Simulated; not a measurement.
# CH3F2NSSi at 11 levels of theory: results, times and hardware

CH3F2NSSi (SMILES N=C(F)S[SiH2]F) has 9 atoms, and is taken here as neutral and with spin multiplicity 1. A run at the CCSD(T)/def2-TZVPP level (250 basis functions) finished in 1.7 min, on 4 threads of an Intel Xeon Platinum 8581C (Emerald Rapids).

Neighbour distances include: Si–S 2.16 Å, Si–F 1.59 Å, C–S 1.76 Å, C–F 1.34 Å. Single points, run with an electronic-structure code. Each one ran with 4 threads of an Intel Xeon Platinum 8581C (Emerald Rapids).

| Method | Basis | Energy (hartree) | Correlation energy (hartree) | HOMO–LUMO gap (eV) | Dipole (D) | Wall time | Notes |
| --- | --- | --- | --- | --- | --- | --- | --- |
| LDA | def2-TZVPP (250 functions) | −977.66965 | – | 4.90 | – | 1.0 s |  |
| BLYP-D4 | def2-TZVPP (250 functions) | −982.23074 | – | 5.01 | – | 1.4 s |  |
| B97M-V | def2-TZVPP (250 functions) | −982.00233 | – | 5.58 | – | 4.9 s |  |
| r²SCAN-D4 | def2-TZVPP (250 functions) | −982.07645 | – | 5.57 | 0.84 | 3.1 s | also forces |
| HSE06-D4 | def2-TZVPP (250 functions) | −981.67730 | – | 6.37 | – | 2.6 s |  |
| LC-ωPBE | def2-TZVPP (250 functions) | −981.87619 | – | 12.08 | – | 2.1 s |  |
| PBE0-D4 | def2-TZVPP (250 functions) | −981.70413 | – | 7.15 | – | 2.4 s |  |
| PBE-QIDH | def2-TZVPP (250 functions) | −981.48761 | – | – | – | 4.5 s | 14 frozen orbitals |
| MP2 | def2-QZVPP (458 functions) | −980.90496 | −1.24234 | – | – | 15 s | 14 frozen orbitals |
| RPA@PBE | def2-TZVPP (250 functions) | −981.34618 | −1.80177 | – | – | 3.9 s | 14 frozen orbitals |
| CCSD(T) | def2-TZVPP (250 functions) | −980.85090 | −1.22201 | – | – | 1.7 min | 14 frozen orbitals |

On like hardware and at like settings, PBE-QIDH/def2-TZVPP took about 4.5 times as long as LDA/def2-TZVPP, RPA@PBE/def2-TZVPP about 3.9 times and CCSD(T)/def2-TZVPP about 100 times. No ratio to LDA/def2-TZVPP is drawn for r²SCAN-D4/def2-TZVPP or MP2/def2-QZVPP, since the runs differ in settings.

The CCSD(T)/def2-TZVPP run was launched with `dft run in.yaml --threads 4 --pin off --events-out ev --progress --plain --max-ram 10444MiB`.

Times are wall-clock times, each measured once on a shared host, where other jobs can slow it. The times of the program are those of a development build of December 2026. Unless noted, its times include a search for a lower state from other starts. The results hold for the settings shown, and need not be converged.
